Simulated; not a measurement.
# How long does r²SCAN take for MgBNH4?

MgBNH4 (SMILES B=[NH+][MgH2-]) has 7 atoms, and is taken here as neutral and with spin multiplicity 1. A run at the r²SCAN-D4/def2-SVP level (66 basis functions) needed 2.6 s, on 1 thread of an Intel Xeon at 2.5 GHz (Skylake/Cascade Lake). Every run below took under ten seconds.

Neighbour distances include: Mg–N 2.46 Å, B–N 1.25 Å, Mg–H 1.64 Å, N–H 1.00 Å. Single points, computed with an electronic-structure code. Hardware for each run: 1 thread of an Intel Xeon at 2.5 GHz (Skylake/Cascade Lake).
- r²SCAN-D4 (def2-SVP, 66 functions; no search from other starts): 2.6 s; energy −281.83421 hartree
- HF (STO-3G, 23 functions): 0.31 s; energy −277.47783 hartree

No ratio is drawn from the two times, since the runs differ in settings.

The r²SCAN-D4/def2-SVP run was launched with `dft run input.yaml --threads 1 --pin off --max-ram 2610MiB --events-out events.jsonl --progress --plain --runs-dir runs`.

Times are wall-clock times, each measured once on a host shared with other jobs, which makes it rough. The times of the program are those of a development build of December 2026. Unless noted, its times include a search for a lower state from other starts. Results belong to these settings; their convergence is not shown here.
